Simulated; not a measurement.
# GeSiHSBr: results and run times by method

GeSiHSBr (SMILES Br.[Si]1#[S]#[Ge]1) has 5 atoms, and is taken here as neutral and with spin multiplicity 1. A run at the r²SCAN-D4/def2-SVP level (105 basis functions) finished in 7.5 s, on 1 thread of an AMD EPYC (Zen 3).

Neighbour distances: Ge–S 2.22 Å, Ge–Si 2.44 Å, Si–S 2.27 Å, Br–H 1.41 Å. No bond of normal length joins HBr and GeSiS, which come within 2.30 Å. Single points, run with an electronic-structure code. Hardware for each run: 1 thread of an AMD EPYC (Zen 3).

| Method | Basis | Energy (hartree) | HOMO–LUMO gap (eV) | Wall time | Notes |
| --- | --- | --- | --- | --- | --- |
| r²SCAN-D4 | def2-SVP (105 functions) | −5338.59392 | 1.17 | 7.5 s | no search from other starts |
| HF | STO-3G (55 functions) | −5275.70142 | – | 1.9 s |  |

No ratio is drawn from the two times, since the runs differ in settings.

The r²SCAN-D4/def2-SVP run was launched with `dft run input.yaml --threads 1 --pin off --max-ram 2610MiB --events-out events.jsonl --progress --plain --runs-dir runs`.

Times are wall-clock times, each measured once on a host shared with other jobs, which makes it rough. The times of the program are those of a development build of December 2026. Unless noted, its times include a search for a lower state from other starts. Results belong to these settings; their convergence is not shown here.
